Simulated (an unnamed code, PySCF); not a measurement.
# How long does CCSD(T) take for C3H7O?

C3H7O (SMILES CC(C)[O-]) has 11 atoms, and is taken here with a charge of −1 and with spin multiplicity 1. A run at the CCSD(T)/def2-SVPD level (139 basis functions) finished in 26 s in the unnamed code, on 2 threads of an Intel Xeon at 2.7 GHz.

Neighbour distances: C–O 1.34 Å, C–C 1.56 Å, C–H 1.10 to 1.15 Å. Single points, run with the unnamed code. Each one ran with 2 threads of an Intel Xeon at 2.7 GHz.
- PBE0 (def2-TZVPD, 214 functions; also forces): 5.7 s; energy −193.59235 hartree, HOMO–LUMO gap 3.96 eV
- MP2 (def2-TZVPPD, 270 functions; 4 frozen orbitals): 8.4 s; energy −193.37055 hartree, correlation energy −0.79947 hartree
- CCSD(T) (def2-SVPD, 139 functions; 4 frozen orbitals): 26 s; energy −193.10138 hartree, correlation energy −0.73977 hartree

No ratio to PBE0/def2-TZVPD is drawn for MP2/def2-TZVPPD or CCSD(T)/def2-SVPD, since the runs differ in settings. The highest filled level lies above zero in at least one run, where the extra charge is then held only by the finite basis.

Another geometry was used too. Neighbour distances: C–O 1.32 Å, C–C 1.55 Å, C–H 1.10 to 1.15 Å. Single points, computed with PySCF 2.14.0 (with in-house routines). Settings: ma-def2-TZVP (182 functions); density fitting. Each one ran with 1 thread of an Arm Neoverse N1.
- r²SCAN-D3(BJ): energy −193.71154 hartree, HOMO–LUMO gap 2.37 eV
- HF: energy −192.56847 hartree, HOMO–LUMO gap 7.80 eV
- HSE06: energy −193.60962 hartree, HOMO–LUMO gap 2.70 eV

No ratio to r²SCAN-D3(BJ) is drawn for HSE06, since the runs differ in settings. The highest filled level lies above zero in at least one run, where the extra charge is then held only by the finite basis.

The CCSD(T)/def2-SVPD run was launched with `dft run input.yaml --threads 2 --pin off --max-ram 4350MiB --events-out events.jsonl --progress --plain --runs-dir runs`.

Each time is the wall time of a single run on a host shared with other jobs, which makes it rough. The unnamed code was a development build of December 2026, and later builds may differ in speed. Unless noted, its times include a search for a lower state from other starts. Results belong to these settings; their convergence is not shown here.
